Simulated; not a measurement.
The cost of calculations on C3H4F4O

C3H4F4O (SMILES FCOC(F)C(F)F) has 12 atoms, and is taken here as neutral and with spin multiplicity 1. A run at the CCSD(T)/def2-TZVPP level (304 basis functions) needed 6.0 s, on one NVIDIA H100 GPU and 2 threads of an AMD EPYC 7R13 (Zen 3). Every run below took under a minute.

Neighbour distances: C–F 1.35 to 1.37 Å, C–O 1.38 to 1.39 Å, C–C 1.52 Å, C–H 1.09 to 1.10 Å. Single points, computed with an electronic-structure code. Each one ran with one NVIDIA H100 GPU and 2 threads of an AMD EPYC 7R13 (Zen 3).

Method     Basis                       Energy (hartree)  Correlation energy (hartree)  HOMO–LUMO gap (eV)  Dipole (D)  Wall time  Notes
PBE-D4     def2-TZVPP (304 functions)  −590.97470        –                             8.12                1.86        2.5 s      also forces
r²SCAN-D4  def2-TZVPP (304 functions)  −591.30554        –                             9.03                1.94        2.6 s      also forces
PBE0-D4    def2-TZVPP (304 functions)  −590.98090        –                             10.88               –           2.6 s
ωB97M-V    def2-TZVPP (304 functions)  −591.40898        –                             14.98               2.01        5.0 s      also forces
ωB97X-V    def2-TZVPP (304 functions)  −591.38215        –                             15.45               –           3.7 s
B2PLYP     def2-TZVPP (304 functions)  −591.20805        –                             –                   –           2.3 s      8 frozen orbitals
MP2        def2-QZVPP (576 functions)  −590.68809        −1.86270                      –                   –           3.6 s      8 frozen orbitals
CCSD(T)    def2-TZVPP (304 functions)  −590.59631        −1.79655                      –                   –           6.0 s      8 frozen orbitals

No ratio to PBE-D4/def2-TZVPP is drawn for the higher levels, because of different settings or a GPU on a shared host.

Another geometry was used too. Neighbour distances: C–F 1.34 to 1.38 Å, C–O 1.37 to 1.38 Å, C–C 1.52 Å, C–H 1.09 to 1.10 Å. Single points, computed with an electronic-structure code. Settings: def2-TZVPP (304 functions). Each run used 4 threads of an Arm Neoverse V1.

Method   Energy (hartree)  Correlation energy (hartree)  HOMO–LUMO gap (eV)  Wall time  Notes
BLYP-D4  −591.49164        –                             8.13                3.0 s
RPA@PBE  −591.31401        −2.61798                      –                   10 s       8 frozen orbitals

With matching settings and hardware, RPA@PBE took about 3.3 times as long as BLYP-D4.

The CCSD(T)/def2-TZVPP run was launched with:
    dft run in.yaml --threads 2 --pin off --events-out ev --progress --plain --max-ram 22528MiB --backend cuda --devices 0, --max-vram 18GiB

Each time is the wall time of a single run on a host shared with other jobs, which makes it rough. Other jobs may have used the GPU too. The program was a development build of December 2026, and later builds may differ in speed. Unless noted, its times include a search for a lower state from other starts. The results hold for the settings shown, and need not be converged.
